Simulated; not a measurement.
# The cost of calculations on C2H2KS

C2H2KS (SMILES [CH2+][C]1=[S+][K-]1) has 6 atoms, and is taken here with a charge of +1 and with spin multiplicity 3, which need not be its ground state. A run at the PBE0/def2-TZVPD level (174 basis functions) took 7.8 s, on 2 threads of an Arm Neoverse V2. Every run below took under ten seconds.

Neighbour distances include: K–S 3.30 Å, K–C 3.14 Å, C–S 1.57 Å, C–C 1.31 Å. Single points, run with an electronic-structure code. Settings: unrestricted. Hardware for each run: 2 threads of an Arm Neoverse V2.

| Method | Basis | Energy (hartree) | Wall time | Notes |
| --- | --- | --- | --- | --- |
| r²SCAN-D4 | def2-SVP (80 functions) | −1074.87079 | 3.3 s | no search from other starts |
| PBE0 | def2-TZVPD (174 functions) | −1074.87015 | 7.8 s |  |

No ratio is drawn from the two times, since the runs differ in settings.

The PBE0/def2-TZVPD run was launched with `dft run input.yaml --threads 2 --pin off --max-ram 4350MiB --events-out events.jsonl --progress --plain --runs-dir runs`.

Each time is the wall time of a single run on a shared host, where other jobs can slow it. The program was a development build of December 2026, and later builds may differ in speed. Unless noted, its times include a search for a lower state from other starts. Results belong to these settings; their convergence is not shown here.
